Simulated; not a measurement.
# Timings for CH6BKSi: HF and r²SCAN

CH6BKSi has 10 atoms, and is taken here as neutral and with spin multiplicity 1. A run at the r²SCAN-D4/def2-SVP level (100 basis functions) finished in 2.1 s, on 2 threads of an Arm Neoverse V2. Every run below took under ten seconds.

Neighbour distances include: K–C 2.76 Å, K–B 2.91 Å, B–Si 1.96 Å, B–C 1.47 Å. Single points, run with an electronic-structure code. Hardware for each run: 2 threads of an Arm Neoverse V2.

| Method | Basis | Energy (hartree) | Wall time | Notes |
| --- | --- | --- | --- | --- |
| r²SCAN-D4 | def2-SVP (100 functions) | −955.64195 | 2.1 s | no search from other starts |
| HF | STO-3G (38 functions) | −943.93816 | 0.14 s |  |

No ratio is drawn from the two times, since the runs differ in settings.

The r²SCAN-D4/def2-SVP run was launched with `dft run input.yaml --threads 2 --pin off --max-ram 4350MiB --events-out events.jsonl --progress --plain --runs-dir runs`.

Times are wall-clock times, each measured once on a shared host, where other jobs can slow it. The program was a development build of December 2026, and later builds may differ in speed. Unless noted, its times include a search for a lower state from other starts. Results belong to these settings; their convergence is not shown here.
